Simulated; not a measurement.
The cost of calculations on ZnIn15O24

The system is a supercell of composition ZnIn15O24. A run at the HSE06 level (40 atoms, 1×1×1 shifted k mesh) took 5.3 min, on 8 threads of an AMD EPYC 7R43 (Zen 3), building on an earlier run. Every run below took under ten minutes.

Cell: 40 atoms, edges of 8.910 Å, angles of 109.5°, 13.61 Å³ per atom. Single points with forces, run with an electronic-structure code. Settings: a 1×1×1 shifted k mesh; spin-polarised; total moment held. Hardware for each run: 8 threads of an AMD EPYC 7R43 (Zen 3).

Method  Basis                         Gap (eV)  Largest force (eV/Å)  Net moment (μB)  Wall time  Notes
LDA     PAW (an earlier set), 420 eV  0.03      0.178                 1.00             18 s
PBE     PAW (an earlier set), 550 eV  0.04      0.042                 1.00             28 s
r²SCAN  PAW (an earlier set), 500 eV  0.09      0.088                 1.00             21 s
HSE06   PAW (an earlier set), 420 eV  0.65      0.259                 1.00             5.3 min    started from an earlier run; also populations, field gradients and analysis of states

No ratio to PBE is drawn for r²SCAN or HSE06, since the runs differ in settings. The gap is 0.62 eV wider with HSE06 than with LDA. At one k point in this cell, the results of HSE06 may be off.

The HSE06 run was launched with:
    dft run input.yaml --threads 8 --pin off --max-ram 18841MiB --backend cpu --events-out ev --progress --plain --runs-dir out

Times are wall-clock times, each measured once on a host shared with other jobs, which makes it rough. The program was a development build of December 2026, and later builds may differ in speed. With spin, its times can include a search for a lower state. Gaps lie between the cell's highest filled and lowest empty level on the k mesh. The 1×1×1 mesh is coarse, and a denser one would cost more. The results hold for the settings shown, and need not be converged.
